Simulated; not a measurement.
# The cost of calculations on Zn7H20Se7

Zn7H20Se7 has 34 atoms, and is taken here as neutral and with spin multiplicity 1. A run at the PBE0-D4/def2-TZVP level (792 basis functions) needed 19 s, on one NVIDIA H100 GPU and 4 threads of an AMD EPYC 7R13 (Zen 3), building on an earlier run. Every run below took under a minute.

Neighbour distances: Zn–Se 2.47 to 2.70 Å, Zn–Zn 2.63 to 2.98 Å, Se–H 1.47 to 1.49 Å, Zn–H 1.55 to 1.81 Å. No bond of normal length joins Zn6H13Se4 and ZnH7Se3, which come within 3.15 Å. Single points, run with an electronic-structure code. Settings: def2-TZVP (792 functions); no search from other starts; density fitting; started from an earlier run. Each one ran with one NVIDIA H100 GPU and 4 threads of an AMD EPYC 7R13 (Zen 3).
- PBE-D4 (also forces): 10 s; energy −29274.42367 hartree, HOMO–LUMO gap 3.30 eV, dipole 8.27 D
- r²SCAN-D4: 11 s; energy −29278.66529 hartree, HOMO–LUMO gap 3.73 eV
- PBE0-D4 (also forces): 19 s; energy −29275.11120 hartree, HOMO–LUMO gap 5.17 eV, dipole 8.43 D

No ratio to PBE-D4 is drawn for r²SCAN-D4 or PBE0-D4, because of different settings or a start from an earlier run.

The PBE0-D4 run was launched with `dft run in.yaml --threads 4 --pin off --events-out ev --progress --plain --max-ram 66560MiB --backend cuda --devices 0, --max-vram 37GiB`.

Each time is the wall time of a single run on a shared host, where other jobs can slow it. Other jobs may have used the GPU too. The times of the program are those of a development build of December 2026. The results hold for the settings shown, and need not be converged.
